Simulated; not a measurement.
# What BLYP and CCSD(T) cost for C3H5FO

C3H5FO (SMILES FC1CCO1) has 10 atoms, and is taken here as neutral and with spin multiplicity 1. A run at the CCSD(T)/def2-TZVPP level (225 basis functions) took 1.8 min, on 4 threads of an Arm Neoverse V1. Every run below took under five minutes.

Neighbour distances: C–F 1.37 Å, C–O 1.40 to 1.44 Å, C–C 1.52 to 1.53 Å, C–H 1.09 Å. Single points, computed with an electronic-structure code. Hardware for each run: 4 threads of an Arm Neoverse V1.

| Method | Basis | Energy (hartree) | Correlation energy (hartree) | HOMO–LUMO gap (eV) | Dipole (D) | Wall time | Notes |
| --- | --- | --- | --- | --- | --- | --- | --- |
| BLYP-D4 | def2-TZVPP (225 functions) | −292.41406 | – | 7.02 | – | 1.6 s |  |
| revPBE-D4 | def2-TZVPP (225 functions) | −292.40992 | – | 7.15 | – | 1.6 s |  |
| B97M-V | def2-TZVPP (225 functions) | −292.42290 | – | 7.81 | – | 7.5 s |  |
| r²SCAN-D4 | def2-TZVPP (225 functions) | −292.33141 | – | 8.06 | 2.66 | 4.0 s | also forces |
| CAM-B3LYP-D4 | def2-TZVPP (225 functions) | −292.37445 | – | 11.80 | – | 2.4 s |  |
| HSE06-D4 | def2-TZVPP (225 functions) | −292.15576 | – | 8.80 | – | 2.4 s |  |
| PBE0-D4 | def2-TZVPP (225 functions) | −292.17033 | – | 9.58 | – | 2.0 s |  |
| PBE-QIDH | def2-TZVPP (225 functions) | −292.12439 | – | – | – | 4.3 s | 5 frozen orbitals |
| MP2 | def2-QZVPP (435 functions) | −291.96789 | −1.05500 | – | – | 18 s | 5 frozen orbitals |
| RPA@PBE | def2-TZVPP (225 functions) | −292.38807 | −1.54506 | – | – | 4.0 s | 5 frozen orbitals |
| CCSD(T) | def2-TZVPP (225 functions) | −291.94524 | −1.04536 | – | – | 1.8 min | 5 frozen orbitals |

With matching settings and hardware, PBE-QIDH/def2-TZVPP took about 2.7 times as long as BLYP-D4/def2-TZVPP, RPA@PBE/def2-TZVPP about 2.5 times and CCSD(T)/def2-TZVPP about 66 times. No ratio to BLYP-D4/def2-TZVPP is drawn for r²SCAN-D4/def2-TZVPP or MP2/def2-QZVPP, since the runs differ in settings.

The CCSD(T)/def2-TZVPP run was launched with `dft run in.yaml --threads 4 --pin off --events-out ev --progress --plain --max-ram 10444MiB`.

Times are wall-clock times, each measured once on a host shared with other jobs, which makes it rough. The times of the program are those of a development build of December 2026. Unless noted, its times include a search for a lower state from other starts. Results belong to these settings; their convergence is not shown here.
